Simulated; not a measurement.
# How long does r²SCAN take for C2H10GaNSi?

C2H10GaNSi (SMILES N[CH2][GaH][CH2][SiH3]) has 15 atoms, and is taken here as neutral and with spin multiplicity 1. A run at the r²SCAN-D4/def2-SVP level (142 basis functions) needed 2.1 s, on 2 threads of an Intel Xeon Platinum 8488C (Sapphire Rapids). Every run below took under ten seconds.

Neighbour distances include: Ga–C 2.05 to 2.10 Å, Si–C 1.90 Å, C–N 1.46 Å, Ga–H 1.64 Å. Single points, computed with an electronic-structure code. Each run used 2 threads of an Intel Xeon Platinum 8488C (Sapphire Rapids).

| Method | Basis | Energy (hartree) | HOMO–LUMO gap (eV) | Wall time | Notes |
| --- | --- | --- | --- | --- | --- |
| r²SCAN-D4 | def2-SVP (142 functions) | −2350.73747 | 2.93 | 2.1 s | no search from other starts |
| HF | STO-3G (52 functions) | −2320.80952 | – | 1.4 s |  |

No ratio is drawn from the two times, since the runs differ in settings.

The r²SCAN-D4/def2-SVP run was launched with `dft run input.yaml --threads 2 --pin off --max-ram 5220MiB --events-out events.jsonl --progress --plain --runs-dir runs`.

Each time is the wall time of a single run on a host shared with other jobs, which makes it rough. The times of the program are those of a development build of December 2026. Unless noted, its times include a search for a lower state from other starts. Results belong to these settings; their convergence is not shown here.
